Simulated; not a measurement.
# C2H8AlBClF2N at 12 levels of theory: results, times and hardware

C2H8AlBClF2N has 16 atoms, and is taken here as neutral and with spin multiplicity 1. A run at the CCSD(T)/def2-TZVPP level (382 basis functions) took 26 s, on one NVIDIA H100 GPU and 4 threads of an AMD EPYC 7R13 (Zen 3).

Neighbour distances include: Al–Cl 2.16 Å, Al–N 2.16 Å, Al–C 1.96 Å, B–F 1.31 Å. The geometry need not be a minimum. Single points, computed with an electronic-structure code.

| Method | Basis | Energy (hartree) | Correlation energy (hartree) | HOMO–LUMO gap (eV) | Wall time | Hardware | Notes |
| --- | --- | --- | --- | --- | --- | --- | --- |
| BLYP-D4 | def2-TZVPP (382 functions) | −1063.33394 | – | – | 10 s | 1 × NVIDIA H100 + 4 threads, AMD EPYC 7R13 (Zen 3) |  |
| PBE-D4 | def2-TZVPP (382 functions) | −1062.67540 | – | – | 6.0 s | 1 × NVIDIA H100 + 4 threads, AMD EPYC 7R13 (Zen 3) |  |
| B97M-V | def2-TZVPP (382 functions) | −1063.16824 | – | – | 12 s | 1 × NVIDIA H100 + 4 threads, AMD EPYC 7R13 (Zen 3) |  |
| r²SCAN-D4 | def2-TZVPP (382 functions) | −1063.18040 | – | – | 10 s | 1 × NVIDIA H100 + 4 threads, AMD EPYC 7R13 (Zen 3) |  |
| HF | STO-3G (56 functions) | −1047.59527 | – | – | 0.30 s | 4 threads, AMD EPYC 7R13 (Zen 3) |  |
| B3LYP-D4 | def2-TZVPP (382 functions) | −1063.47867 | – | – | 12 s | 1 × NVIDIA H100 + 4 threads, AMD EPYC 7R13 (Zen 3) |  |
| PBE0-D4 | def2-TZVPP (382 functions) | −1062.76399 | – | 7.38 | 9.0 s | 1 × NVIDIA H100 + 4 threads, AMD EPYC 7R13 (Zen 3) |  |
| ωB97M-V | def2-TZVPP (382 functions) | −1063.24573 | – | – | 14 s | 1 × NVIDIA H100 + 4 threads, AMD EPYC 7R13 (Zen 3) |  |
| PBE-QIDH | def2-TZVPP (382 functions) | −1062.54382 | – | – | 14 s | 1 × NVIDIA H100 + 4 threads, AMD EPYC 7R13 (Zen 3) | 16 frozen orbitals |
| MP2 | def2-QZVPP (722 functions) | −1061.88442 | −1.55735 | – | 19 s | 1 × NVIDIA H100 + 4 threads, AMD EPYC 7R13 (Zen 3) | 16 frozen orbitals |
| RPA@PBE | def2-TZVPP (382 functions) | −1062.50645 | −2.30286 | – | 20 s | 1 × NVIDIA H100 + 4 threads, AMD EPYC 7R13 (Zen 3) | 16 frozen orbitals |
| CCSD(T) | def2-TZVPP (382 functions) | −1061.84077 | −1.54996 | – | 26 s | 1 × NVIDIA H100 + 4 threads, AMD EPYC 7R13 (Zen 3) | 16 frozen orbitals |

No ratio to PBE-D4/def2-TZVPP is drawn for the higher levels, because of different settings or a GPU on a shared host.

The CCSD(T)/def2-TZVPP run was launched with `dft run in.yaml --threads 4 --pin off --events-out ev --progress --plain --max-ram 66560MiB --backend cuda --devices 0, --max-vram 37GiB`.

Times are wall-clock times, each measured once on a host shared with other jobs, which makes it rough. Other jobs may have used the GPU too. The times of the program are those of a development build of December 2026. Unless noted, its times include a search for a lower state from other starts. Results belong to these settings; their convergence is not shown here.
